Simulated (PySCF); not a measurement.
# C7H8O2: results and run times by method

C7H8O2 (SMILES Cc1cc(=O)c(C)co1) has 17 atoms, and is taken here as neutral and with spin multiplicity 1. A TDDFT calculation at the PBE0/def2-SVPD level (250 basis functions) took 55 s in PySCF, on 1 thread of an Arm Neoverse V1. Every run below took under a minute.

Neighbour distances: C–O 1.22 to 1.35 Å, C–C 1.34 to 1.49 Å, C–H 1.08 to 1.09 Å. TDDFT calculations with polarisability, computed with PySCF 2.14.0 (with in-house routines). Settings: def2-SVPD (250 functions); density fitting. Each one ran with 1 thread of an Arm Neoverse V1.

| Method | Lowest singlet excitation (eV) | HOMO–LUMO gap (eV) | Wall time | Notes |
| --- | --- | --- | --- | --- |
| PBE0 | 4.09 | 5.97 | 55 s | 6 singlets and 2 triplets |
| X3LYP | 4.07 | 5.68 | 44 s | 6 singlets and 2 triplets; Tamm–Dancoff |

No cost ratio is given, since the runs differ in settings.

Each time is the wall time of a single run on a shared host, where other jobs can slow it. Results belong to these settings; their convergence is not shown here.
